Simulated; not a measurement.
# ZrIF3 at 3 levels of theory: results, times and hardware

ZrIF3 has 5 atoms, and is taken here as neutral and with spin multiplicity 3, which need not be its ground state. A run at the PBE0-D4/def2-TZVP level (183 basis functions) took 23 s, on 4 threads of an Arm Neoverse V2. Every run below took under a minute.

Neighbour distances: Zr–I 2.71 Å, Zr–F 1.89 Å. Single points, computed with an electronic-structure code. Settings: def2-TZVP (183 functions); unrestricted; no search from other starts; core potential. Each one ran with 4 threads of an Arm Neoverse V2.
- PBE-D4 (started from an earlier run): 11 s; energy −644.30235 hartree
- r²SCAN-D4 (started from an earlier run): 27 s; energy −644.59701 hartree
- PBE0-D4: 23 s; energy −644.29324 hartree

No ratio to PBE-D4 is drawn for r²SCAN-D4 or PBE0-D4, because of different settings or a start from an earlier run.

The PBE0-D4 run was launched with `dft run in.yaml --threads 4 --pin off --events-out ev --progress --plain --max-ram 3916MiB`.

Each time is the wall time of a single run on a host shared with other jobs, which makes it rough. The times of the program are those of a development build of December 2026. The results hold for the settings shown, and need not be converged.
